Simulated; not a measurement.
The cost of calculations on C2H8MgSi

C2H8MgSi has 12 atoms, and is taken here as neutral and with spin multiplicity 1. A run at the r²SCAN-D4/def2-SVP level (104 basis functions) needed 2.3 s, on 2 threads of an Arm Neoverse V1. Every run below took under ten seconds.

Neighbour distances include: Mg–Si 3.04 Å, Si–C 1.87 to 1.90 Å, Mg–C 2.11 Å, Si–H 1.49 to 1.50 Å. Single points, computed with an electronic-structure code. Each run used 2 threads of an Arm Neoverse V1.

Method     Basis                     Energy (hartree)  Wall time  Notes
r²SCAN-D4  def2-SVP (104 functions)  −570.25085        2.3 s      no search from other starts
HF         STO-3G (36 functions)     −562.17980        0.16 s

No cost ratio is given, since the runs differ in settings.

The r²SCAN-D4/def2-SVP run was launched with:
    dft run input.yaml --threads 2 --pin off --max-ram 4350MiB --events-out events.jsonl --progress --plain --runs-dir runs

Each time is the wall time of a single run on a shared host, where other jobs can slow it. The times of the program are those of a development build of December 2026. Unless noted, its times include a search for a lower state from other starts. The results hold for the settings shown, and need not be converged.
